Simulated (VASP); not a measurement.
# What PBE and r²SCAN cost for LiSiC4N4

The system is a crystal of composition LiSiC4N4. A run at the r²SCAN level (10 atoms, 5×5×5 k mesh) needed 12 min in VASP, with 1 MPI rank on an AMD EPYC (Zen 3).

Cell: 10 atoms, space group P-43m, edges of 5.711 Å, angles of 90°, 18.62 Å³ per atom. Single points with forces and stress, run with VASP 6.6.1. Settings: a 5×5×5 k mesh; no spin polarisation.

| Method | Basis | Gap (eV) | Pressure (GPa) | Largest force (eV/Å) | Wall time | Hardware |
| --- | --- | --- | --- | --- | --- | --- |
| PBE | PAW (C, Li_sv, N, Si), 750 eV | none | 9.0 | 7.490 | 1.9 min | 1 MPI rank, AMD EPYC (Zen 5) |
| r²SCAN | PAW (C, Li_sv, N, Si), 830 eV | none | 7.2 | 8.167 | 12 min | 1 MPI rank, AMD EPYC (Zen 3) |

No cost ratio is given, since the runs differ in hardware and settings. The forces show that the atoms are well away from equilibrium. The time of r²SCAN includes a first step with PBE, which took 2.2 min.

Each step of the r²SCAN run was launched with `mpirun -np 1 vasp_std > vasp.out`.

Each time is the wall time of a single run on a host shared with other jobs, which makes it rough. Results belong to these settings; their convergence is not shown here.
